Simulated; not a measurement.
Be32AsSe31 at 2 levels of theory: results, times and hardware

The system is a supercell of composition Be32AsSe31. A run at the HSE06 level (64 atoms, 1×1×1 shifted k mesh) finished in 36 s, on one NVIDIA GB200 GPU and 8 threads of an Arm Neoverse V2. Every run below took under a minute.

Cell: 64 atoms, edges of 10.258 Å, angles of 90°, 16.86 Å³ per atom. Single point with forces, populations and analysis of states, run with an electronic-structure code. Settings: plane waves to 420 eV with PAW; a 1×1×1 shifted k mesh; spin-polarised; symmetry off. HSE06 took 36 s on one NVIDIA GB200 GPU and 8 threads of an Arm Neoverse V2. Result: largest force 0.394 eV/Å.

At one k point in this cell, the results of HSE06 may be off.

Starting cell: 64 atoms, edges of 10.258 Å, angles of 90°, 16.86 Å³ per atom. Its atoms' positions may differ from those above. Relaxation of the atoms, run with an electronic-structure code. Further output: populations. Settings: plane waves to 420 eV with PAW; a 1×1×1 shifted k mesh; spin-polarised; symmetry off. PBEsol took 10 s on one NVIDIA GB300 GPU and 8 threads of an Arm Neoverse V2. Result: gap 0.24 eV, net moment 1.00 μB.

The HSE06 run was launched with:
    dft run in.yaml --threads 8 --pin off --max-ram 118750MiB --runs-dir r --events-out ev --progress --plain --backend cuda --devices 0, --max-vram 170GiB

Times are wall-clock times, each measured once on a shared host, where other jobs can slow it. Other jobs may have used the GPU too. The program was a development build of December 2026, and later builds may differ in speed. With spin, its times can include a search for a lower state. Gaps lie between the cell's highest filled and lowest empty level on the k mesh. The results hold for the settings shown, and need not be converged.
